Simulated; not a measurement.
# The cost of calculations on HI

HI (SMILES [IH+]) has 2 atoms, and is taken here with a charge of +1 and with spin multiplicity 2. A run at the full CI/STO-3G level (28 basis functions) took 0.26 s, on 1 thread of an Arm Neoverse V2. Every run below took under five minutes.

Neighbour distances at the start: I–H 1.63 Å. Geometry optimisations, computed with an electronic-structure code. Settings: def2-TZVPP (64 functions); unrestricted; core potential.

| Method | Energy (hartree) | Correlation energy (hartree) | Wall time | Hardware | Notes |
| --- | --- | --- | --- | --- | --- |
| PBE-D4 | −297.90546 | – | 11 s | 1 thread, Intel Xeon at 2.5 GHz (Skylake/Cascade Lake) |  |
| r²SCAN-D4 | −298.03294 | – | 20 s | 1 thread, Intel Xeon at 2.5 GHz (Skylake/Cascade Lake) |  |
| B3LYP-D4 | −298.01617 | – | 12 s | 1 thread, Intel Xeon at 2.5 GHz (Skylake/Cascade Lake) |  |
| B2PLYP | −297.75066 | – | 30 s | 1 thread, Intel Xeon at 2.5 GHz (Skylake/Cascade Lake) | 4 frozen orbitals |
| MP2 | −297.36122 | −0.47173 | 25 s | 1 thread, Intel Xeon at 2.5 GHz (Skylake/Cascade Lake) | 4 frozen orbitals |
| CCSD(T) | −297.35197 | −0.46249 | 4.4 min | 2 threads, Intel Xeon at 2.5 GHz (Skylake/Cascade Lake) | 4 frozen orbitals |

No ratio to PBE-D4 is drawn for the higher levels, because of different hardware or settings or possibly different numbers of steps. MP2 gives 102 % of the correlation energy of CCSD(T). A busy host probably lengthened the run of CCSD(T).

Neighbour distances: I–H 1.63 Å. Single points, run with an electronic-structure code. Settings: def2-TZVPP (64 functions); unrestricted; core potential. Each run used 2 threads of an AMD EPYC 7R13 (Zen 3).

| Method | Energy (hartree) | Correlation energy (hartree) | Wall time | Notes |
| --- | --- | --- | --- | --- |
| LDA | −297.47829 | – | 1.2 s |  |
| RPA@PBE | −297.49077 | −0.61279 | 1.7 s | 4 frozen orbitals |

No ratio is drawn from the two times, because of searches for a lower state.

Another geometry was used too. Neighbour distances: I–H 1.61 Å. Single points, run with an electronic-structure code. Settings: STO-3G (28 functions); unrestricted. Each one ran with 1 thread of an Arm Neoverse V2.

| Method | Energy (hartree) | Correlation energy (hartree) | Wall time | Notes |
| --- | --- | --- | --- | --- |
| CCSDT | −6850.98748 | −0.01985 | 0.38 s | 18 frozen orbitals |
| full CI | −6850.98748 | – | 0.26 s | 18 frozen orbitals |

No ratio is drawn from the two times, because of searches for a lower state.

The full CI/STO-3G run was launched with `dft run in.yaml --threads 1 --pin off --max-ram 3480MiB --events-out events.jsonl --progress --plain --runs-dir runs`.

Times are wall-clock times, each measured once on a host shared with other jobs, which makes it rough. The program was a development build of December 2026, and later builds may differ in speed. Unless noted, its times include a search for a lower state from other starts. Results belong to these settings; their convergence is not shown here.
